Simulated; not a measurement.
# What PBE and PBE0 cost for C7H3BeF5

C7H3BeF5 has 16 atoms, and is taken here as neutral and with spin multiplicity 3, which need not be its ground state. A run at the PBE0-D4/def2-TZVP level (409 basis functions) finished in 2.1 min, on 6 threads of an AMD EPYC. Every run below took under five minutes.

Neighbour distances: C–F 1.32 to 1.34 Å, C–C 1.40 Å, Be–C 1.67 to 1.69 Å, C–H 1.11 Å. Single points, computed with an electronic-structure code. Settings: def2-TZVP (409 functions); unrestricted; no search from other starts. Hardware for each run: 6 threads of an AMD EPYC.

| Method | Energy (hartree) | Wall time | Notes |
| --- | --- | --- | --- |
| PBE-D4 | −781.85298 | 29 s | started from an earlier run |
| r²SCAN-D4 | −782.30980 | 48 s | started from an earlier run |
| PBE0-D4 | −781.85907 | 2.1 min |  |

No ratio to PBE-D4 is drawn for r²SCAN-D4 or PBE0-D4, because of different settings or a start from an earlier run.

The PBE0-D4 run was launched with `dft run in.yaml --threads 6 --pin off --events-out ev --progress --plain --max-ram 7833MiB`.

Each time is the wall time of a single run on a shared host, where other jobs can slow it. The times of the program are those of a development build of December 2026. The results hold for the settings shown, and need not be converged.
